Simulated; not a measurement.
# What HF and r²SCAN cost for C4H6ClNSi

C4H6ClNSi (SMILES [SiH3]c1cc(Cl)c[nH]1) has 13 atoms, and is taken here as neutral and with spin multiplicity 1. A run at the r²SCAN-D4/def2-SVP level (136 basis functions) took 3.9 s, on 2 threads of an Arm Neoverse V2. Every run below took under ten seconds.

Neighbour distances include: C–Cl 1.72 Å, Si–C 1.87 Å, C–N 1.35 to 1.36 Å, C–C 1.37 to 1.40 Å. Single points, run with an electronic-structure code. Each one ran with 2 threads of an Arm Neoverse V2.
- r²SCAN-D4 (def2-SVP, 136 functions; no search from other starts): 3.9 s; energy −959.90111 hartree, HOMO–LUMO gap 4.99 eV
- HF (STO-3G, 49 functions): 0.30 s; energy −947.01522 hartree

No ratio is drawn from the two times, since the runs differ in settings.

The r²SCAN-D4/def2-SVP run was launched with `dft run input.yaml --threads 2 --pin off --max-ram 5220MiB --events-out events.jsonl --progress --plain --runs-dir runs`.

Each time is the wall time of a single run on a host shared with other jobs, which makes it rough. The program was a development build of December 2026, and later builds may differ in speed. Unless noted, its times include a search for a lower state from other starts. Results belong to these settings; their convergence is not shown here.
